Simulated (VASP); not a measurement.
# WCu: results and run times by method

The system is a crystal of composition WCu. A run at the r²SCAN level (2 atoms, 7×7×7 k mesh) took 29 s in VASP, with 1 MPI rank on an AMD EPYC 9R45 (Zen 5). Every run below took under five minutes.

Starting cell: 4 atoms, space group P4/mmm, edges of 3.904, 3.725 and 3.725 Å, angles of 90°, 13.54 Å³ per atom. Relaxation of cell and atoms, run with VASP 6.6.1. Settings: plane waves to 600 eV with PAW (Cu, W_sv); a 5×6×6 k mesh; no spin polarisation. PBEsol took 1.7 min with 1 MPI rank on an AMD EPYC (Zen 5). Result: relaxed volume 13.59 Å³/atom, no gap.

Another cell: 2 atoms, space group Pm-3m, edges of 3.012 Å, angles of 90°, 13.66 Å³ per atom. Single point with fields on a grid, run with VASP 6.6.1. Settings: plane waves to 520 eV with PAW (Cu, W_sv); a 7×7×7 k mesh; no spin polarisation. r²SCAN took 29 s with 1 MPI rank on an AMD EPYC 9R45 (Zen 5). Result: no gap, pressure 0.9 GPa.

The time of r²SCAN includes a first step with PBE, which took 6.7 s.

Each step of the r²SCAN run was launched with `mpirun -np 1 vasp_std > vasp.out`.

Times are wall-clock times, each measured once on a shared host, where other jobs can slow it. Results belong to these settings; their convergence is not shown here.
